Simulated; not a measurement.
# CaMg2La at 2 levels of theory: results, times and hardware

The system is a crystal of composition CaMg2La. A relaxation of cell and atoms at the r²SCAN level (4 atoms, 10×10×10 k mesh) took 1.7 min, on 1 thread of an Arm Neoverse N1.

Starting cell: 4 atoms, space group Fm-3m, edges of 5.616 Å, angles of 60°, 31.31 Å³ per atom. Relaxation of cell and atoms, computed with an electronic-structure code. Settings: plane waves to 500 eV with PAW; a 10×10×10 k mesh; no spin polarisation. r²SCAN took 1.7 min on 1 thread of an Arm Neoverse N1. Result: relaxed volume 31.43 Å³/atom, no gap.

The cell is the same as at the start above. Single point with forces and stress, computed with an electronic-structure code. Settings: plane waves to 420 eV with PAW; a 4×4×4 k mesh; no spin polarisation. PBE took 3.6 s on 1 thread of an Arm Neoverse N1. Result: no gap, pressure −0.2 GPa.

The r²SCAN run was launched with `dft run input.yaml --threads 1 --pin off --max-ram 2560MiB --backend cpu --events-out ev --progress --plain --runs-dir out`.

Each time is the wall time of a single run on a shared host, where other jobs can slow it. The program was a development build of December 2026, and later builds may differ in speed. Results belong to these settings; their convergence is not shown here.
